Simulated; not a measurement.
# Timings for Ge3H2O7: PBE, PBE0 and more

Ge3H2O7 has 12 atoms, and is taken here with a charge of +1 and with spin multiplicity 2. A run at the PBE0-D4/def2-TZVP level (373 basis functions) took 2.1 min, on 4 threads of an Intel Xeon at 2.5 GHz. Every run below took under five minutes.

Neighbour distances include: Ge–Ge 2.81 to 2.99 Å, Ge–O 1.63 to 2.26 Å, O–O 1.47 Å, Ge–H 1.51 Å. Single points, computed with an electronic-structure code. Settings: def2-TZVP (373 functions); unrestricted; no search from other starts. Each one ran with 4 threads of an Intel Xeon at 2.5 GHz.
- LDA (started from an earlier run): 21 s; energy −6745.62219 hartree
- PBE-D4 (started from an earlier run): 35 s; energy −6757.32062 hartree
- PBE0-D4: 2.1 min; energy −6757.42988 hartree

No ratio to PBE-D4 is drawn for PBE0-D4, since the runs differ in settings.

The PBE0-D4 run was launched with `dft run in.yaml --threads 4 --pin off --events-out ev --progress --plain --max-ram 6963MiB`.

Each time is the wall time of a single run on a shared host, where other jobs can slow it. The program was a development build of December 2026, and later builds may differ in speed. The results hold for the settings shown, and need not be converged.
